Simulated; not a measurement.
# What r²SCAN and CCSD(T) cost for GeSi3H9Cl

GeSi3H9Cl (SMILES [SiH3][SiH2][SiH](Cl)[GeH3]) has 14 atoms, and is taken here as neutral and with spin multiplicity 1. A run at the CCSD(T)/def2-SVP level (149 basis functions) finished in 60 s, on 2 threads of an Intel Xeon at 2.5 GHz (Skylake/Cascade Lake). Every run below took under five minutes.

Neighbour distances include: Ge–Si 2.39 Å, Si–Cl 2.11 Å, Si–Si 2.35 Å, Ge–H 1.55 Å. Single points, run with an electronic-structure code. Each run used 2 threads of an Intel Xeon at 2.5 GHz (Skylake/Cascade Lake).

| Method | Basis | Energy (hartree) | Correlation energy (hartree) | Wall time | Notes |
| --- | --- | --- | --- | --- | --- |
| MP2 | def2-TZVPP (342 functions) | −3407.82181 | −0.82905 | 40 s | 29 frozen orbitals |
| CCSD(T) | def2-SVP (149 functions) | −3407.03201 | −0.76984 | 60 s | 29 frozen orbitals |

No ratio is drawn from the two times, since the runs differ in settings.

Another geometry was used too. Neighbour distances include: Ge–Si 2.35 Å, Si–Cl 2.05 Å, Si–Si 2.32 to 2.33 Å, Ge–H 1.50 Å. Single point, computed with an electronic-structure code. Settings: def2-SVP (149 functions); no search from other starts. r²SCAN-D4 took 7.5 s on 2 threads of an Intel Xeon at 2.5 GHz (Skylake/Cascade Lake). Result: energy −3410.33369 hartree, HOMO–LUMO gap 5.59 eV.

The CCSD(T)/def2-SVP run was launched with `dft run input.yaml --threads 2 --pin off --max-ram 5220MiB --events-out events.jsonl --progress --plain --runs-dir runs`.

Times are wall-clock times, each measured once on a host shared with other jobs, which makes it rough. The times of the program are those of a development build of December 2026. Unless noted, its times include a search for a lower state from other starts. Results belong to these settings; their convergence is not shown here.
